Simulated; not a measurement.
# C6H7N at 2 levels of theory: results, times and hardware

C6H7N (SMILES CCCC#CC#N) has 14 atoms, and is taken here as neutral and with spin multiplicity 1. A run at the r²SCAN-D4/def2-SVP level (133 basis functions) needed 1.6 s, on 4 threads of an Arm Neoverse V1.

Neighbour distances: C–N 1.15 Å, C–C 1.21 to 1.54 Å, C–H 1.09 Å. Single points, run with an electronic-structure code. Hardware for each run: 4 threads of an Arm Neoverse V1.
- r²SCAN-D4 (def2-SVP, 133 functions; no search from other starts): 1.6 s; energy −287.13667 hartree
- HF (STO-3G, 42 functions): 0.14 s; energy −282.15965 hartree

No ratio is drawn from the two times, since the runs differ in settings.

The r²SCAN-D4/def2-SVP run was launched with `dft run input.yaml --threads 4 --pin off --max-ram 8700MiB --events-out events.jsonl --progress --plain --runs-dir runs`.

Times are wall-clock times, each measured once on a shared host, where other jobs can slow it. The program was a development build of December 2026, and later builds may differ in speed. Unless noted, its times include a search for a lower state from other starts. Results belong to these settings; their convergence is not shown here.
